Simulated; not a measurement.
# Si2H3SeCl at 4 levels of theory: results, times and hardware

Si2H3SeCl (SMILES [SiH3][Se+]=[Si]Cl) has 7 atoms, and is taken here with a charge of +1 and with spin multiplicity 2. A run at the CCSD(T)/def2-SVP level (101 basis functions) needed 14 s, on 2 threads of an Intel Xeon 6975P-C (Granite Rapids).

Neighbour distances: Si–Se 2.18 to 2.41 Å, Si–Cl 2.00 Å, Si–H 1.48 Å. Single points, computed with an electronic-structure code. Settings: unrestricted. Each one ran with 2 threads of an Intel Xeon 6975P-C (Granite Rapids).

| Method | Basis | Energy (hartree) | Correlation energy (hartree) | Wall time | Notes |
| --- | --- | --- | --- | --- | --- |
| PBE0 | def2-TZVPD (216 functions) | −3441.65253 | – | 13 s | also forces |
| MP2 | def2-TZVPP (216 functions) | −3439.43281 | −0.65482 | 7.5 s | 24 frozen orbitals |
| CCSD(T) | def2-SVP (101 functions) | −3438.69751 | −0.58747 | 14 s | 24 frozen orbitals |

No ratio to PBE0/def2-TZVPD is drawn for MP2/def2-TZVPP or CCSD(T)/def2-SVP, since the runs differ in settings.

Another geometry was used too. Neighbour distances: Si–Se 2.22 to 2.47 Å, Si–Cl 1.96 Å, Si–H 1.46 Å. Single point, computed with an electronic-structure code. Settings: def2-SVP (101 functions); unrestricted; no search from other starts. r²SCAN-D4 took 2.6 s on 2 threads of an Intel Xeon 6975P-C (Granite Rapids). Result: energy −3441.58669 hartree.

The CCSD(T)/def2-SVP run was launched with `dft run input.yaml --threads 2 --pin off --max-ram 4350MiB --events-out events.jsonl --progress --plain --runs-dir runs`.

Each time is the wall time of a single run on a host shared with other jobs, which makes it rough. The program was a development build of December 2026, and later builds may differ in speed. Unless noted, its times include a search for a lower state from other starts. Results belong to these settings; their convergence is not shown here.
